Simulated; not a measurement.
# NH2Te at 6 levels of theory: results, times and hardware

NH2Te has 4 atoms, and is taken here with a charge of −1 and with spin multiplicity 1. A run at the CCSD(T)/def2-TZVPPD level (130 basis functions) took 26 s, on 2 threads of an Arm Neoverse V1. Every run below took under a minute.

Neighbour distances: N–Te 1.84 Å, Te–H 1.82 Å. Single points, computed with an electronic-structure code. Settings: def2-TZVPPD (130 functions); core potential. Each one ran with 2 threads of an Arm Neoverse V1.

| Method | Energy (hartree) | Correlation energy (hartree) | HOMO–LUMO gap (eV) | Wall time | Notes |
| --- | --- | --- | --- | --- | --- |
| PBE-D4 | −323.82646 | – | – | 1.8 s |  |
| r²SCAN-D4 | −323.95920 | – | – | 3.1 s |  |
| B3LYP-D4 | −323.98066 | – | – | 1.9 s |  |
| PBE0-D4 | −323.82425 | – | 3.23 | 1.6 s |  |
| ωB97M-V | −323.81479 | – | – | 6.5 s |  |
| CCSD(T) | −323.19911 | −0.74795 | – | 26 s | 5 frozen orbitals |

On like hardware and at like settings, r²SCAN-D4 took about 1.7 times as long as PBE-D4, ωB97M-V about 3.7 times and CCSD(T) about 15 times. The highest filled level lies above zero in at least one run, where the extra charge is then held only by the finite basis.

The CCSD(T) run was launched with `dft run in.yaml --threads 2 --pin off --events-out ev --progress --plain --max-ram 4352MiB`.

Times are wall-clock times, each measured once on a shared host, where other jobs can slow it. The times of the program are those of a development build of December 2026. Unless noted, its times include a search for a lower state from other starts. Results belong to these settings; their convergence is not shown here.
